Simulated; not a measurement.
# Ga36BN35 at 3 levels of theory: results, times and hardware

The system is a supercell of composition Ga36BN35 with a charge of −1 per cell. A run at the HSE06 level (72 atoms, 1×1×1 shifted k mesh) finished in 66 s, on one NVIDIA H100 GPU and 4 threads of an AMD EPYC 7R13 (Zen 3), building on an earlier run. Every run below took under five minutes.

Cell: 72 atoms, edges of 9.656, 9.656 and 10.487 Å, angles of 90°, 90° and 120°, 11.76 Å³ per atom. Single points with forces, run with an electronic-structure code. Settings: spin-polarised; total moment held. Hardware for each run: one NVIDIA H100 GPU and 4 threads of an AMD EPYC 7R13 (Zen 3).

| Method | Basis | k mesh | Gap (eV) | Largest force (eV/Å) | Net moment (μB) | Wall time | Notes |
| --- | --- | --- | --- | --- | --- | --- | --- |
| PBE | PAW (an earlier set), 420 eV | 1×1×1 shifted | 0.55 | 0.037 | 1.00 | 4.0 s | started from an earlier run |
| r²SCAN | PAW (an earlier set), 500 eV | 2×2×2 shifted | 0.52 | 0.158 | 1.00 | 8.9 s |  |
| HSE06 | PAW (an earlier set), 420 eV | 1×1×1 shifted | 1.48 | 0.308 | 1.00 | 66 s | started from an earlier run; also populations, field gradients and analysis of states |

No ratio to PBE is drawn for r²SCAN or HSE06, since the runs differ in settings. The gap is 0.93 eV wider with HSE06 than with PBE. At one k point in this cell, the results of HSE06 may be off.

Each time is the wall time of a single run on a shared host, where other jobs can slow it. Other jobs may have used the GPU too. The times of the program are those of a development build of December 2026. With spin, its times can include a search for a lower state. Gaps lie between the cell's highest filled and lowest empty level on the k mesh. The 1×1×1 mesh is coarse, and a denser one would cost more. The results hold for the settings shown, and need not be converged.
